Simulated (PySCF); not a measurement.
# C2H4GdO2 at 4 levels of theory: results, times and hardware

C2H4GdO2 has 9 atoms, and is taken here with a charge of +3 and with spin multiplicity 1. A run at the ωB97X level (109 basis functions) needed 8.8 s in PySCF, on 2 threads of an Arm Neoverse V1, building on an earlier run. Every run below took under a minute.

Neighbour distances: Gd–O 2.20 Å, C–O 1.26 Å, C–H 1.12 Å. Single points with forces, computed with PySCF 2.14.0. Settings: Gd lcecp-1-SVP with ECP53, O def2-SVP, C def2-SVP, H def2-SVP (109 functions); density fitting; 7 f electrons in the core, outside the multiplicity; started from an earlier run. Hardware for each run: 2 threads of an Arm Neoverse V1.

| Method | Energy (hartree) | HOMO–LUMO gap (eV) | Wall time |
| --- | --- | --- | --- |
| BP86 | −263.65726 | 3.49 | 6.8 s |
| TPSS | −263.65524 | 3.67 | 11 s |
| r²SCAN | −263.49504 | 4.04 | 11 s |
| ωB97X | −263.55938 | 10.59 | 8.8 s |

No ratio to BP86 is drawn for TPSS, r²SCAN or ωB97X, because of a start from an earlier run.

The ωB97X run was launched with `OMP_NUM_THREADS=2 python run.py`.

Each time is the wall time of a single run on a host shared with other jobs, which makes it rough. The results hold for the settings shown, and need not be converged.
